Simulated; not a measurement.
# Li64O31 at 2 levels of theory: results, times and hardware

The system is a supercell of composition Li64O31 with a charge of +2 per cell. A run at the HSE06 level (95 atoms, 1×1×1 shifted k mesh) took 55 s, on one NVIDIA H100 GPU and 2 threads of an AMD EPYC 7R13 (Zen 3). Every run below took under a minute.

Cell: 95 atoms, edges of 9.160 Å, angles of 90°, 8.09 Å³ per atom. Single points with forces, populations and analysis of states, computed with an electronic-structure code. Settings: a 1×1×1 shifted k mesh; no spin polarisation; symmetry off. Each run used one NVIDIA H100 GPU and 2 threads of an AMD EPYC 7R13 (Zen 3).

| Method | Basis | Gap (eV) | Largest force (eV/Å) | Wall time | Notes |
| --- | --- | --- | --- | --- | --- |
| r²SCAN | PAW, 500 eV | 3.05 | 0.037 | 16 s |  |
| HSE06 | PAW, 420 eV | 4.02 | 0.105 | 55 s | also fields on a grid |

No ratio is drawn from the two times, since the runs differ in settings.

Another structure of this composition, at the start: 95 atoms, edges of 9.145 Å, angles of 90°, 8.05 Å³ per atom. Relaxation of the atoms, run with an electronic-structure code. Settings: plane waves to 500 eV with PAW; a 1×1×1 k mesh; no spin polarisation. r²SCAN took 48 s on 4 threads of an AMD EPYC 7R13 (Zen 3). Result: gap 2.97 eV.

The HSE06 run was launched with `dft run in.yaml --threads 2 --pin off --max-ram 30400MiB --runs-dir r --events-out ev --progress --plain --backend cuda --devices 0, --max-vram 18GiB`.

Each time is the wall time of a single run on a shared host, where other jobs can slow it. Other jobs may have used the GPU too. The times of the program are those of a development build of December 2026. Gaps lie between the cell's highest filled and lowest empty level on the k mesh. The results hold for the settings shown, and need not be converged.
